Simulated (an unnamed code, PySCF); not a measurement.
How long does CCSD(T) take for C3H10N2Si?

C3H10N2Si (SMILES C=CCN[SiH2]N) has 16 atoms, and is taken here as neutral and with spin multiplicity 1. A run at the CCSD(T)/def2-SVP level (138 basis functions) took 15 s in the unnamed code, on 4 threads of an Arm Neoverse V2.

Neighbour distances include: Si–N 1.73 Å, C–N 1.45 Å, C–C 1.34 to 1.51 Å, Si–H 1.50 Å. Single points, run with the unnamed code. Each run used 4 threads of an Arm Neoverse V2.

Method   Basis                       Energy (hartree)  Correlation energy (hartree)  Wall time  Notes
MP2      def2-TZVPP (337 functions)  −518.43941        −1.04945                      5.7 s      10 frozen orbitals
CCSD(T)  def2-SVP (138 functions)    −517.96628        −0.94558                      15 s       10 frozen orbitals

No ratio is drawn from the two times, since the runs differ in settings.

Another geometry was used too. Neighbour distances include: Si–N 1.72 Å, C–N 1.44 Å, C–C 1.32 to 1.50 Å, Si–H 1.47 Å. NMR calculation with field gradients, computed with PySCF 2.14.0 (with in-house routines). Settings: pcSseg-1 (159 functions); density fitting; PBE0. Result: mean C shielding 80.1 ppm, mean H shielding 28.25 ppm, HOMO–LUMO gap 7.01 eV.

Another geometry was used too. Neighbour distances include: Si–N 1.72 Å, C–N 1.45 Å, C–C 1.32 to 1.50 Å, Si–H 1.47 Å. Single point, run with the unnamed code. Settings: def2-SVP (138 functions); no search from other starts. r²SCAN-D4 took 1.4 s on 4 threads of an Arm Neoverse V2. Result: energy −518.91834 hartree.

The CCSD(T)/def2-SVP run was launched with:
    dft run input.yaml --threads 4 --pin off --max-ram 7830MiB --events-out events.jsonl --progress --plain --runs-dir runs

Times are wall-clock times, each measured once on a host shared with other jobs, which makes it rough. The times of the unnamed code are those of a development build of December 2026. Unless noted, its times include a search for a lower state from other starts. The results hold for the settings shown, and need not be converged.
